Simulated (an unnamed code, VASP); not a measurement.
# How long does r²SCAN take for Hg3GeO?

The system is a crystal of composition Hg3GeO. A run at the r²SCAN level (5 atoms, 6×6×8 k mesh) needed 21 s in the unnamed code, on 1 thread of an Intel Xeon at 2.7 GHz.

Starting cell: 5 atoms, space group P6/mmm, edges of 5.355, 5.355 and 4.719 Å, angles of 90°, 90° and 120°, 23.44 Å³ per atom. Relaxation of cell and atoms, computed with VASP 6.6.1. Settings: plane waves to 600 eV with PAW (Ge_d, Hg, O); a 3×3×3 k mesh; no spin polarisation; PBE. Result: relaxed volume 24.96 Å³/atom, no gap.

Another cell: 5 atoms, space group P6/mmm, edges of 6.235, 6.235 and 3.760 Å, angles of 90°, 90° and 120°, 25.32 Å³ per atom. Single point with forces and stress, run with the unnamed code. Settings: plane waves to 500 eV with PAW; a 6×6×8 k mesh; no spin polarisation. r²SCAN took 21 s on 1 thread of an Intel Xeon at 2.7 GHz. Result: no gap, pressure −2.3 GPa.

The r²SCAN run was launched with `dft run input.yaml --threads 1 --pin off --max-ram 2560MiB --backend cpu --events-out ev --progress --plain --runs-dir out`.

Each time is the wall time of a single run on a shared host, where other jobs can slow it. The unnamed code was a development build of December 2026, and later builds may differ in speed. The 3×3×3 mesh is coarse, and a denser one would cost more. Results belong to these settings; their convergence is not shown here.
